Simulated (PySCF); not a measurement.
# C5H10AsBN2: results and run times by method

C5H10AsBN2 (SMILES N#CB([AsH2])N1CCCC1) has 19 atoms, and is taken here as neutral and with spin multiplicity 1. An NMR calculation at the B3LYP/pcSseg-1 level (227 basis functions) needed 52 s in PySCF, on 1 thread of an Arm Neoverse V2. Every run below took under a minute.

Neighbour distances include: B–As 2.04 Å, C–N 1.15 to 1.46 Å, B–N 1.38 Å, C–C 1.53 Å. NMR calculation, run with PySCF 2.14.0 (with in-house routines). Settings: pcSseg-1 (227 functions); density fitting; continuum solvent, water. B3LYP took 52 s on 1 thread of an Arm Neoverse V2. Result: mean C shielding 119.9 ppm, mean H shielding 28.95 ppm, HOMO–LUMO gap 5.46 eV.

Another geometry was used too. Neighbour distances include: B–As 2.04 Å, C–N 1.16 to 1.47 Å, B–N 1.39 Å, C–C 1.52 Å. NMR calculation, run with PySCF 2.14.0 (with in-house routines). Settings: pcSseg-1 (227 functions); density fitting; continuum solvent, dimethylsulfoxide. PBE0 took 36 s on 1 thread of an Arm Neoverse V2. Result: mean C shielding 124.0 ppm, mean H shielding 28.53 ppm, HOMO–LUMO gap 5.73 eV.

Times are wall-clock times, each measured once on a host shared with other jobs, which makes it rough. Results belong to these settings; their convergence is not shown here.
